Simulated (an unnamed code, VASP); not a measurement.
The cost of calculations on NaGa31O48

The system is a supercell of composition NaGa31O48. A run at the r²SCAN level (80 atoms, 1×1×1 k mesh) finished in 16 s in the unnamed code, on 8 threads of an Intel Xeon 6975P-C (Granite Rapids).

Cell: 80 atoms, edges of 10.798 Å, angles of 55.9°, 10.06 Å³ per atom. Single points with forces, computed with the unnamed code. Settings: a 1×1×1 k mesh; no spin polarisation. Each run used 8 threads of an Intel Xeon 6975P-C (Granite Rapids).

Method  Basis                         Gap (eV)  Largest force (eV/Å)  Wall time  Notes
PBE     PAW (an earlier set), 420 eV  none      0.008                 2.0 s      started from an earlier run
r²SCAN  PAW (an earlier set), 500 eV  none      0.230                 16 s

No cost ratio is given, since the runs differ in settings.

The cell is the same as above. Single point with forces, stress and fields on a grid, computed with VASP 6.6.1. Settings: plane waves to 580 eV with PAW (Ga_d, Na_pv, O); a 1×1×1 k mesh; no spin polarisation. r²SCAN result: no gap, pressure −6.0 GPa, largest force 0.141 eV/Å.

The r²SCAN (unnamed code) run was launched with:
    dft run input.yaml --threads 8 --pin off --max-ram 19783MiB --backend cpu --events-out ev --progress --plain --runs-dir out

Each time is the wall time of a single run on a host shared with other jobs, which makes it rough. The unnamed code was a development build of December 2026, and later builds may differ in speed. The 1×1×1 mesh is coarse, and a denser one would cost more. Results belong to these settings; their convergence is not shown here.
